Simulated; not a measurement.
# How long does CCSD(T) take for MgAlNH4?

MgAlNH4 has 7 atoms, and is taken here as neutral and with spin multiplicity 1. A run at the CCSD(T)/def2-TZVPP level (161 basis functions) needed 33 s, on 2 threads of an Arm Neoverse V2. Every run below took under a minute.

Neighbour distances: Mg–Al 2.86 Å, Al–N 2.22 Å, Al–H 1.72 Å, N–H 1.01 to 1.02 Å. Single points, run with an electronic-structure code. Settings: def2-TZVPP (161 functions). Each run used 2 threads of an Arm Neoverse V2.
- PBE-D4: 1.6 s; energy −499.34012 hartree
- r²SCAN-D4: 3.6 s; energy −499.57039 hartree
- B3LYP-D4: 2.1 s; energy −499.72277 hartree
- PBE0-D4: 2.1 s; energy −499.38150 hartree, HOMO–LUMO gap 3.16 eV
- ωB97M-V: 8.5 s; energy −499.60446 hartree
- CCSD(T) (7 frozen orbitals): 33 s; energy −498.85698 hartree, correlation energy −0.56218 hartree

On like hardware and at like settings, r²SCAN-D4 took about 2.2 times as long as PBE-D4, ωB97M-V about 5.2 times and CCSD(T) about 20 times.

The CCSD(T) run was launched with `dft run in.yaml --threads 2 --pin off --events-out ev --progress --plain --max-ram 4352MiB`.

Each time is the wall time of a single run on a shared host, where other jobs can slow it. The times of the program are those of a development build of December 2026. Unless noted, its times include a search for a lower state from other starts. The results hold for the settings shown, and need not be converged.
